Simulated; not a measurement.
# Timings for Ga63P65: PBE, HSE06 and more

The system is a supercell of composition Ga63P65 with a charge of +2 per cell. A run at the HSE06 level (128 atoms, 1×1×1 shifted k mesh) finished in 1.8 min, on one NVIDIA H100 GPU and 4 threads of an AMD EPYC 7R13 (Zen 3), building on an earlier run. Every run below took under five minutes.

Cell: 128 atoms, edges of 15.420 Å, angles of 60°, 20.25 Å³ per atom. Single points with forces, run with an electronic-structure code. Settings: no spin polarisation. Each run used one NVIDIA H100 GPU and 4 threads of an AMD EPYC 7R13 (Zen 3).

| Method | Basis | k mesh | Gap (eV) | Largest force (eV/Å) | Wall time | Notes |
| --- | --- | --- | --- | --- | --- | --- |
| PBE | PAW (an earlier set), 420 eV | 2×2×2 shifted | 0.93 | 0.110 | 40 s | started from an earlier run; also populations and analysis of states |
| r²SCAN | PAW (an earlier set), 500 eV | 2×2×2 shifted | 1.17 | 0.113 | 20 s |  |
| HSE06 | PAW (an earlier set), 420 eV | 1×1×1 shifted | 1.67 | 0.118 | 1.8 min | started from an earlier run; also populations and analysis of states |

No ratio to PBE is drawn for r²SCAN or HSE06, since the runs differ in settings.

Each time is the wall time of a single run on a shared host, where other jobs can slow it. Other jobs may have used the GPU too. The program was a development build of December 2026, and later builds may differ in speed. Gaps lie between the cell's highest filled and lowest empty level on the k mesh. The results hold for the settings shown, and need not be converged.
